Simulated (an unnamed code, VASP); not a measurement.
# Co7Si14: PBE and r²SCAN

The system is a slab of composition Co7Si14. A relaxation of the atoms at the r²SCAN+rVV10 level (21 atoms, 9×7×1 k mesh) needed 3.6 min in the unnamed code, on 4 threads of an Intel Xeon 6975P-C (Granite Rapids).

Starting cell: 21 atoms, edges of 3.752, 5.307 and 25.257 Å, angles of 90°. Relaxation of the atoms, run with the unnamed code. Settings: plane waves to 500 eV with PAW (an earlier set); a 9×7×1 k mesh; no spin polarisation. r²SCAN+rVV10 took 3.6 min on 4 threads of an Intel Xeon 6975P-C (Granite Rapids). Result: no gap.

Another structure of this composition, at the start: 21 atoms, edges of 3.790, 3.790 and 34.117 Å, angles of 90°, 90° and 120°. Relaxation of the atoms, run with VASP 6.6.1. Settings: plane waves to 520 eV with PAW (Co, Si); an 8×8×1 k mesh; no spin polarisation; PBE with 1 MPI rank on an Intel Xeon. Result: no gap.

The r²SCAN+rVV10 run was launched with `dft run input.yaml --threads 4 --pin off --max-ram 12288MiB --backend cpu --events-out ev --progress --plain --runs-dir out`.

Times are wall-clock times, each measured once on a host shared with other jobs, which makes it rough. The times of the unnamed code are those of a development build of December 2026. Results belong to these settings; their convergence is not shown here.
